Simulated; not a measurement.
# What PBE and B2PLYP cost for Hg4Se4

Hg4Se4 has 8 atoms, and is taken here with a charge of −1 and with spin multiplicity 2. A run at the B2PLYP/def2-SVP level (256 basis functions) finished in 1.7 min, on 4 threads of an Arm Neoverse V1, building on an earlier run.

Neighbour distances: Hg–Hg 3.20 to 3.29 Å, Hg–Se 2.49 to 2.51 Å, Se–Se 2.37 Å. Single points, run with an electronic-structure code. Settings: def2-SVP (256 functions); unrestricted; no search from other starts; core potential. Hardware for each run: 4 threads of an Arm Neoverse V1.

| Method | Energy (hartree) | Wall time | Notes |
| --- | --- | --- | --- |
| PBE-D4 | −10217.98178 | 37 s | started from an earlier run |
| PBE0-D4 | −10218.11346 | 73 s |  |
| B2PLYP | −10216.80458 | 1.7 min | 36 frozen orbitals; started from an earlier run |

No ratio to PBE-D4 is drawn for PBE0-D4 or B2PLYP, because of different settings or a start from an earlier run. The highest filled level lies above zero in at least one run, where the extra charge is then held only by the finite basis.

The B2PLYP run was launched with `dft run in.yaml --threads 4 --pin off --events-out ev --progress --plain --max-ram 6963MiB`.

Each time is the wall time of a single run on a host shared with other jobs, which makes it rough. The times of the program are those of a development build of December 2026. The results hold for the settings shown, and need not be converged.
